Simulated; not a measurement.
C6H14O: results and run times by method

C6H14O has 21 atoms, and is taken here with a charge of +1 and with spin multiplicity 2. A run at the MP2/def2-QZVPP level (819 basis functions) needed 30 s, on one NVIDIA H100 GPU and 2 threads of an AMD EPYC 7R13 (Zen 3). Every run below took under a minute.

Neighbour distances: C–O 1.42 Å, C–C 1.52 Å, O–H 0.96 Å, C–H 1.09 to 1.10 Å. Single points, computed with an electronic-structure code. Settings: unrestricted. Each one ran with one NVIDIA H100 GPU and 2 threads of an AMD EPYC 7R13 (Zen 3).

Method     Basis                       Energy (hartree)  Correlation energy (hartree)  Wall time  Notes
PBE-D4     def2-TZVPP (413 functions)  −311.66504        –                             16 s
r²SCAN-D4  def2-TZVPP (413 functions)  −311.88236        –                             20 s
B3LYP-D4   def2-TZVPP (413 functions)  −312.09143        –                             16 s
PBE0-D4    def2-TZVPP (413 functions)  −311.69339        –                             14 s
ωB97M-V    def2-TZVPP (413 functions)  −311.88253        –                             19 s
B2PLYP     def2-TZVPP (413 functions)  −311.76516        –                             9.5 s      7 frozen orbitals
MP2        def2-TZVPP (413 functions)  −311.24933        −1.23916                      17 s       7 frozen orbitals
MP2        def2-QZVPP (819 functions)  −311.34560        −1.32081                      30 s       7 frozen orbitals

No ratio to PBE-D4/def2-TZVPP is drawn for the higher levels, because of different settings or searches for a lower state.

The MP2/def2-QZVPP run was launched with:
    dft run in.yaml --threads 2 --pin off --events-out ev --progress --plain --max-ram 22528MiB --backend cuda --devices 0, --max-vram 18GiB

Each time is the wall time of a single run on a shared host, where other jobs can slow it. Other jobs may have used the GPU too. The program was a development build of December 2026, and later builds may differ in speed. Unless noted, its times include a search for a lower state from other starts. The results hold for the settings shown, and need not be converged.
